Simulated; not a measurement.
# What PBE and CCSD(T) cost for CH5BOSi

CH5BOSi has 9 atoms, and is taken here as neutral and with spin multiplicity 1. A run at the CCSD(T)/def2-TZVPP level (205 basis functions) finished in 65 s, on 2 threads of an AMD EPYC 7R43 (Zen 3).

Neighbour distances include: Si–O 1.79 Å, Si–C 1.77 Å, B–Si 2.27 Å, B–O 1.58 Å. Single points, run with an electronic-structure code. Settings: def2-TZVPP (205 functions). Each run used 2 threads of an AMD EPYC 7R43 (Zen 3).

| Method | Energy (hartree) | Correlation energy (hartree) | HOMO–LUMO gap (eV) | Wall time | Notes |
| --- | --- | --- | --- | --- | --- |
| PBE-D4 | −430.41677 | – | – | 2.5 s |  |
| r²SCAN-D4 | −430.63836 | – | – | 4.4 s |  |
| B3LYP-D4 | −430.78200 | – | – | 3.4 s |  |
| PBE0-D4 | −430.45825 | – | 5.60 | 3.3 s |  |
| ωB97M-V | −430.66524 | – | – | 9.0 s |  |
| CCSD(T) | −430.01027 | −0.68812 | – | 65 s | 8 frozen orbitals |

With matching settings and hardware, r²SCAN-D4 took about 1.7 times as long as PBE-D4, ωB97M-V about 3.6 times and CCSD(T) about 26 times.

The CCSD(T) run was launched with `dft run in.yaml --threads 2 --pin off --events-out ev --progress --plain --max-ram 4352MiB`.

Each time is the wall time of a single run on a shared host, where other jobs can slow it. The program was a development build of December 2026, and later builds may differ in speed. Unless noted, its times include a search for a lower state from other starts. The results hold for the settings shown, and need not be converged.
